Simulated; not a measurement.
# C2HO2 at 2 levels of theory: results, times and hardware

C2HO2 (SMILES O=[C+]C=O) has 5 atoms, and is taken here with a charge of +1 and with spin multiplicity 1. A run at the r²SCAN-D4/def2-SVP level (61 basis functions) needed 2.7 s, on 1 thread of an Intel Xeon at 2.5 GHz (Skylake/Cascade Lake). Every run below took under ten seconds.

Neighbour distances: C–O 1.11 to 1.17 Å, C–C 1.49 Å, C–H 1.12 Å. Single points, run with an electronic-structure code. Hardware for each run: 1 thread of an Intel Xeon at 2.5 GHz (Skylake/Cascade Lake).
- r²SCAN-D4 (def2-SVP, 61 functions; no search from other starts): 2.7 s; energy −226.56409 hartree
- HF (STO-3G, 21 functions): 0.44 s; energy −222.73473 hartree

No ratio is drawn from the two times, since the runs differ in settings.

The r²SCAN-D4/def2-SVP run was launched with `dft run input.yaml --threads 1 --pin off --max-ram 2610MiB --events-out events.jsonl --progress --plain --runs-dir runs`.

Each time is the wall time of a single run on a host shared with other jobs, which makes it rough. The times of the program are those of a development build of December 2026. Unless noted, its times include a search for a lower state from other starts. Results belong to these settings; their convergence is not shown here.
